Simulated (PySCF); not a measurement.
Timings for C3H10FGeP: BHandHLYP and PBE0

C3H10FGeP (SMILES CC[CH](F)[GeH2][PH2]) has 16 atoms, and is taken here as neutral and with spin multiplicity 1. An NMR calculation at the PBE0/pcSseg-1 level (183 basis functions) finished in 40 s in PySCF, on 1 thread of an Intel Xeon Platinum 8259CL (Cascade Lake). Every run below took under a minute.

Neighbour distances include: Ge–P 2.30 Å, Ge–C 2.01 Å, C–F 1.40 Å, C–C 1.52 Å. NMR calculations, computed with PySCF 2.14.0 (with in-house routines). Settings: pcSseg-1 (183 functions); density fitting. Each one ran with 1 thread of an Intel Xeon Platinum 8259CL (Cascade Lake).

Method     Mean C shielding (ppm)  Mean H shielding (ppm)  HOMO–LUMO gap (eV)  Wall time
BHandHLYP  139.7                   29.64                   9.85                45 s
PBE0       139.1                   29.37                   7.92                40 s

Times are wall-clock times, each measured once on a host shared with other jobs, which makes it rough. The results hold for the settings shown, and need not be converged.
